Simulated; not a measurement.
# The cost of calculations on Rb3H2

Rb3H2 has 5 atoms, and is taken here as neutral and with spin multiplicity 2. A run at the PBE-QIDH/STO-3G level (68 basis functions) took 1.6 s, on 4 threads of an Arm Neoverse V2. Every run below took under ten seconds.

Neighbour distances: Rb–Rb 5.19 Å, Rb–H 2.51 to 2.67 Å. Single points, computed with an electronic-structure code. Settings: unrestricted. Each run used 4 threads of an Arm Neoverse V2.

| Method | Basis | Energy (hartree) | Wall time | Notes |
| --- | --- | --- | --- | --- |
| PBE-D4 | def2-TZVP (111 functions) | −73.42999 | 2.2 s | no search from other starts; core potential; started from an earlier run |
| r²SCAN-D4 | def2-TZVP (111 functions) | −73.47178 | 5.0 s | no search from other starts; core potential; started from an earlier run |
| PBE0-D4 | def2-TZVP (111 functions) | −73.42575 | 7.0 s | core potential |
| PBE-QIDH | STO-3G (68 functions) | −8726.85070 | 1.6 s | 27 frozen orbitals; no search from other starts |

No ratio to PBE-D4/def2-TZVP is drawn for r²SCAN-D4/def2-TZVP, PBE0-D4/def2-TZVP or PBE-QIDH/STO-3G, because of different settings or a start from an earlier run.

The PBE-QIDH/STO-3G run was launched with `dft run in.yaml --threads 4 --pin off --events-out ev --progress --plain --max-ram 3916MiB`.

Times are wall-clock times, each measured once on a shared host, where other jobs can slow it. The times of the program are those of a development build of December 2026. Unless noted, its times include a search for a lower state from other starts. The results hold for the settings shown, and need not be converged.
